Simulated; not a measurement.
# Timings for TiGa31As32: r²SCAN and HSE06

The system is a supercell of composition TiGa31As32 with a charge of −1 per cell. A run at the HSE06 level (64 atoms, 1×1×1 shifted k mesh) finished in 89 s, on one NVIDIA H100 GPU and 11 threads of an AMD EPYC 7R13 (Zen 3). Every run below took under five minutes.

Cell: 64 atoms, edges of 11.320 Å, angles of 90°, 22.67 Å³ per atom. Single points with forces, populations and analysis of states, run with an electronic-structure code. Settings: a 1×1×1 shifted k mesh; spin-polarised; symmetry off. Each one ran with one NVIDIA H100 GPU and 11 threads of an AMD EPYC 7R13 (Zen 3).
- r²SCAN (plane waves to 500 eV with PAW): 12 s; gap 0.58 eV, largest force 0.369 eV/Å, net moment 2.00 μB
- HSE06 (plane waves to 420 eV with PAW): 89 s; largest force 0.550 eV/Å

No ratio is drawn from the two times, since the runs differ in settings. At one k point in this cell, the results of HSE06 may be off.

The HSE06 run was launched with `dft run in.yaml --threads 11 --pin off --max-ram 112100MiB --runs-dir r --events-out ev --progress --plain --backend cuda --devices 0, --max-vram 75GiB`.

Times are wall-clock times, each measured once on a shared host, where other jobs can slow it. Other jobs may have used the GPU too. The times of the program are those of a development build of December 2026. With spin, its times can include a search for a lower state. Gaps lie between the cell's highest filled and lowest empty level on the k mesh. Results belong to these settings; their convergence is not shown here.
